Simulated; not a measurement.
# How long does HSE06 take for In32CO48?

The system is a supercell of composition In32CO48. A run at the HSE06 level (81 atoms, 1×1×1 k mesh) finished in 22 s, on one NVIDIA H100 GPU and 4 threads of an AMD EPYC 7R13 (Zen 3).

Cell: 81 atoms, edges of 10.289 Å, angles of 90°, 13.45 Å³ per atom. Single points with forces, run with an electronic-structure code. Settings: no spin polarisation. Each run used one NVIDIA H100 GPU and 4 threads of an AMD EPYC 7R13 (Zen 3).
- PBE (plane waves to 420 eV with PAW (an earlier set); 1×1×1 shifted mesh): 3.4 s; gap 1.13 eV, largest force 0.165 eV/Å
- r²SCAN (plane waves to 500 eV with PAW (an earlier set); 1×1×1 mesh): 4.4 s; gap 2.31 eV, largest force 0.306 eV/Å
- HSE06 (plane waves to 420 eV with PAW (an earlier set); 1×1×1 mesh): 22 s; gap 2.62 eV, largest force 0.842 eV/Å

No ratio to PBE is drawn for r²SCAN or HSE06, since the runs differ in settings. At one k point in this cell, the results of HSE06 may be off.

Each time is the wall time of a single run on a shared host, where other jobs can slow it. Other jobs may have used the GPU too. The program was a development build of December 2026, and later builds may differ in speed. Gaps lie between the cell's highest filled and lowest empty level on the k mesh. Results belong to these settings; their convergence is not shown here.
